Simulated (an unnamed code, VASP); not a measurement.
# What PBE and r²SCAN cost for Ti6Al2

The system is a disordered cell of composition Ti6Al2. A run at the r²SCAN level (8 atoms, 4×4×4 shifted k mesh) finished in 18 min in VASP, with 1 MPI rank on an Intel Xeon Platinum 8259CL (Cascade Lake).

Cell: 8 atoms, edges of 5.679, 5.594 and 4.982 Å, angles of 87.2°, 88.9° and 114.7°, 17.93 Å³ per atom. Single point with forces and stress, run with VASP 6.6.1. Settings: plane waves to 520 eV with PAW (Al, Ti_sv); a 4×4×4 shifted k mesh; no spin polarisation. r²SCAN took 18 min with 1 MPI rank on an Intel Xeon Platinum 8259CL (Cascade Lake). Result: no gap, pressure −0.6 GPa, largest force 2.401 eV/Å.

The forces show that the atoms are well away from equilibrium. The time of r²SCAN includes a first step with PBE, which took 4.3 min.

Another structure of this composition, at the start: 8 atoms, edges of 5.458, 5.664 and 5.460 Å, angles of 91.7°, 91.5° and 98.3°, 20.86 Å³ per atom. Relaxation of cell and atoms, run with the unnamed code. Settings: plane waves to 420 eV with PAW; a 3×3×3 k mesh; no spin polarisation; symmetry off; PBE. Result: relaxed volume 17.34 Å³/atom, no gap.

Each step of the r²SCAN run was launched with `mpirun -np 1 vasp_std > vasp.out`.

Times are wall-clock times, each measured once on a shared host, where other jobs can slow it. The results hold for the settings shown, and need not be converged.
